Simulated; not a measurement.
# The cost of calculations on SiSbH5O2Cl

SiSbH5O2Cl has 10 atoms, and is taken here with a charge of +1 and with spin multiplicity 1. A run at the r²SCAN-D4/def2-SVP level (115 basis functions) took 1.2 s, on 2 threads of an Intel Xeon 6975P-C (Granite Rapids). Every run below took under ten seconds.

Neighbour distances include: Sb–Cl 2.52 Å, Si–Sb 3.04 Å, Sb–O 2.05 to 2.48 Å, Si–Cl 2.23 Å. Single points, run with an electronic-structure code. Hardware for each run: 2 threads of an Intel Xeon 6975P-C (Granite Rapids).

| Method | Basis | Energy (hartree) | HOMO–LUMO gap (eV) | Wall time | Notes |
| --- | --- | --- | --- | --- | --- |
| r²SCAN-D4 | def2-SVP (115 functions) | −1142.82867 | 4.50 | 1.2 s | no search from other starts; core potential |
| HF | STO-3G (60 functions) | −7142.03678 | – | 0.38 s |  |

No ratio is drawn from the two times, since the runs differ in settings.

The r²SCAN-D4/def2-SVP run was launched with `dft run input.yaml --threads 2 --pin off --max-ram 4350MiB --events-out events.jsonl --progress --plain --runs-dir runs`.

Each time is the wall time of a single run on a shared host, where other jobs can slow it. The times of the program are those of a development build of December 2026. Unless noted, its times include a search for a lower state from other starts. The results hold for the settings shown, and need not be converged.
